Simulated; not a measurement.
The cost of calculations on C2H2KN

C2H2KN (SMILES N=[C]1[CH+][K-]1) has 6 atoms, and is taken here as neutral and with spin multiplicity 1. A run at the r²SCAN-D4/def2-SVP level (76 basis functions) finished in 1.1 s, on 1 thread of an Intel Xeon 6975P-C (Granite Rapids). Every run below took under ten seconds.

Neighbour distances include: K–C 2.60 to 3.12 Å, C–N 1.25 Å, C–C 1.26 Å, N–H 1.01 Å. Single points, run with an electronic-structure code. Each one ran with 1 thread of an Intel Xeon 6975P-C (Granite Rapids).

Method     Basis                    Energy (hartree)  Wall time  Notes
r²SCAN-D4  def2-SVP (76 functions)  −731.74177        1.1 s      no search from other starts
HF         STO-3G (30 functions)    −722.65596        0.14 s

No cost ratio is given, since the runs differ in settings.

The r²SCAN-D4/def2-SVP run was launched with:
    dft run input.yaml --threads 1 --pin off --max-ram 2610MiB --events-out events.jsonl --progress --plain --runs-dir runs

Each time is the wall time of a single run on a host shared with other jobs, which makes it rough. The program was a development build of December 2026, and later builds may differ in speed. Unless noted, its times include a search for a lower state from other starts. Results belong to these settings; their convergence is not shown here.
